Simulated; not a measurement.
# How long does r²SCAN take for C4H7F3S?

C4H7F3S (SMILES CCSC(F)C(F)F) has 15 atoms, and is taken here as neutral and with spin multiplicity 1. A run at the r²SCAN-D4/def2-SVP level (151 basis functions) took 2.3 s, on 4 threads of an Arm Neoverse V1.

Neighbour distances: C–S 1.82 to 1.83 Å, C–F 1.35 to 1.37 Å, C–C 1.52 to 1.54 Å, C–H 1.09 to 1.10 Å. Single points, run with an electronic-structure code. Hardware for each run: 4 threads of an Arm Neoverse V1.

| Method | Basis | Energy (hartree) | Wall time | Notes |
| --- | --- | --- | --- | --- |
| r²SCAN-D4 | def2-SVP (151 functions) | −853.62996 | 2.3 s | no search from other starts |
| HF | STO-3G (51 functions) | −840.99117 | 0.22 s |  |

No cost ratio is given, since the runs differ in settings.

The r²SCAN-D4/def2-SVP run was launched with `dft run input.yaml --threads 4 --pin off --max-ram 7830MiB --events-out events.jsonl --progress --plain --runs-dir runs`.

Times are wall-clock times, each measured once on a host shared with other jobs, which makes it rough. The times of the program are those of a development build of December 2026. Unless noted, its times include a search for a lower state from other starts. Results belong to these settings; their convergence is not shown here.
